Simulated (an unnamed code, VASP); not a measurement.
# Timings for Mg2TiTe4: PBEsol and r²SCAN

The system is a crystal of composition Mg2TiTe4. A relaxation of cell and atoms at the r²SCAN+rVV10 level (7 atoms, 4×4×6 k mesh) took 87 s in the unnamed code, on 4 threads of an Arm Neoverse V1.

Starting cell: 7 atoms, space group Cmmm, edges of 7.220, 7.220 and 3.883 Å, angles of 90°, 90° and 107.1°, 27.64 Å³ per atom. Relaxation of cell and atoms, run with the unnamed code. Settings: plane waves to 500 eV with PAW; a 4×4×6 k mesh; no spin polarisation. r²SCAN+rVV10 took 87 s on 4 threads of an Arm Neoverse V1. Result: relaxed volume 28.14 Å³/atom, gap 0.07 eV.

The cell is the same as at the start above. Single point with forces and stress, run with VASP 6.6.1. Settings: plane waves to 600 eV with PAW (Mg, Te, Ti_sv); a 4×4×6 k mesh; no spin polarisation; PBEsol. Result: no gap, pressure 0.0 GPa, largest force 0.016 eV/Å.

The r²SCAN+rVV10 run was launched with `dft run input.yaml --threads 4 --pin off --max-ram 4608MiB --backend cpu --events-out ev --progress --plain --runs-dir out`.

Each time is the wall time of a single run on a host shared with other jobs, which makes it rough. The times of the unnamed code are those of a development build of December 2026. Gaps are read on the k mesh, which can miss the band edges. The results hold for the settings shown, and need not be converged.
